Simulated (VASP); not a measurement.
USb2O6: results and run times by method

The system is a crystal of composition USb2O6 with a charge of +1 per cell. A run at the r²SCAN level (9 atoms, 5×5×4 k mesh) finished in 29 min in VASP, with 1 MPI rank on an Intel Xeon Platinum 8488C (Sapphire Rapids).

Cell: 9 atoms, space group C2/m, edges of 7.036, 7.036 and 5.142 Å, angles of 76.4°, 76.4° and 33.1°, 14.96 Å³ per atom. Single points with forces and stress, computed with VASP 6.6.1. Settings: a 5×5×4 k mesh; no spin polarisation. Hardware for each run: 1 MPI rank on an Intel Xeon Platinum 8488C (Sapphire Rapids).

Method  Basis                   Gap (eV)  Largest force (eV/Å)  Wall time  Notes
LDA     PAW (O, Sb, U), 600 eV  none      0.966                 6.3 min    also fields on a grid
r²SCAN  PAW (O, Sb, U), 800 eV  none      0.993                 29 min

No cost ratio is given, since the runs differ in settings. The forces show that the atoms are well away from equilibrium. The time of r²SCAN includes a first step with PBE, which took 9.8 min.

Each step of the r²SCAN run was launched with:
    mpirun -np 1 vasp_std > vasp.out

Times are wall-clock times, each measured once on a shared host, where other jobs can slow it. Results belong to these settings; their convergence is not shown here.
